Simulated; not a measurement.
# Timings for CH5GaO2: HF and r²SCAN

CH5GaO2 has 9 atoms, and is taken here as neutral and with spin multiplicity 1. A run at the r²SCAN-D4/def2-SVP level (99 basis functions) finished in 1.1 s, on 2 threads of an Intel Xeon 6975P-C (Granite Rapids).

Neighbour distances: Ga–O 1.73 Å, C–O 1.14 Å, O–H 0.95 Å. No bond of normal length joins its 6 pieces, which come within 0.80 Å. Single points, computed with an electronic-structure code. Each one ran with 2 threads of an Intel Xeon 6975P-C (Granite Rapids).

| Method | Basis | Energy (hartree) | HOMO–LUMO gap (eV) | Wall time | Notes |
| --- | --- | --- | --- | --- | --- |
| r²SCAN-D4 | def2-SVP (99 functions) | −2115.81442 | 4.15 | 1.1 s | no search from other starts |
| HF | STO-3G (38 functions) | −2088.64521 | – | 0.52 s |  |

No cost ratio is given, since the runs differ in settings.

The r²SCAN-D4/def2-SVP run was launched with `dft run input.yaml --threads 2 --pin off --max-ram 4350MiB --events-out events.jsonl --progress --plain --runs-dir runs`.

Each time is the wall time of a single run on a shared host, where other jobs can slow it. The program was a development build of December 2026, and later builds may differ in speed. Unless noted, its times include a search for a lower state from other starts. Results belong to these settings; their convergence is not shown here.
